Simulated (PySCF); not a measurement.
C4H7As: results and run times by method

C4H7As (SMILES C#CC(C)[AsH2]) has 12 atoms, and is taken here as neutral and with spin multiplicity 1. A run at the PBE0/def2-SVP level (123 basis functions) needed 68 s in PySCF, on 1 thread of an Intel Xeon Platinum 8259CL (Cascade Lake). Every run below took under five minutes.

Neighbour distances: C–As 2.02 Å, C–C 1.20 to 1.53 Å, As–H 1.50 Å, C–H 1.05 to 1.10 Å. Single points with forces, run with PySCF 2.14.0. Hardware for each run: 1 thread of an Intel Xeon Platinum 8259CL (Cascade Lake).

Method  Basis                     Energy (hartree)  HOMO–LUMO gap (eV)  Dipole (D)  Wall time
PBE     6-311G** (158 functions)  −2391.87840       4.98                0.52        1.8 min
TPSS    6-31G* (102 functions)    −2392.11561       5.18                0.63        98 s
HF      def2-SVP (123 functions)  −2389.27378       12.93               0.46        28 s
B3LYP   6-31G* (102 functions)    −2392.17360       6.53                0.56        63 s
PBE0    def2-SVP (123 functions)  −2391.57181       7.09                0.45        68 s

On like hardware and at like settings, B3LYP/6-31G* took about 0.65 times as long as TPSS/6-31G*. A ratio under one can come from fewer iterations or a quieter host. No ratio to TPSS/6-31G* is drawn for PBE0/def2-SVP, since the runs differ in settings.

The PBE0/def2-SVP run was launched with:
    OMP_NUM_THREADS=1 python job.py

Times are wall-clock times, each measured once on a host shared with other jobs, which makes it rough. Results belong to these settings; their convergence is not shown here.
